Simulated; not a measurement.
# How long does r²SCAN take for MoSeS?

The system is a crystal of composition MoSeS. A run at the r²SCAN level (3 atoms, 12×12×12 k mesh) needed 29 s, on 1 thread of an Intel Xeon Gold 6455B (Sapphire Rapids).

Cell: 3 atoms, space group R3m, edges of 7.582 Å, angles of 24.8°, 22.42 Å³ per atom. Single points with forces and stress, run with an electronic-structure code. Settings: a 12×12×12 k mesh; no spin polarisation. Hardware for each run: 1 thread of an Intel Xeon Gold 6455B (Sapphire Rapids).
- PBE (plane waves to 420 eV with PAW; also bands on a path, DOS, Bader charges and populations): 64 s; gap 1.35 eV, pressure 0.0 GPa, largest force 0.000 eV/Å
- r²SCAN (plane waves to 500 eV with PAW): 29 s; gap 1.42 eV, pressure −1.2 GPa, largest force 0.253 eV/Å

No ratio is drawn from the two times, since the runs differ in settings.

The r²SCAN run was launched with `dft run input.yaml --threads 1 --pin off --max-ram 2560MiB --backend cpu --events-out ev --progress --plain --runs-dir out`.

Times are wall-clock times, each measured once on a host shared with other jobs, which makes it rough. The times of the program are those of a development build of December 2026. Gaps are read on the k mesh, which can miss the band edges. The results hold for the settings shown, and need not be converged.
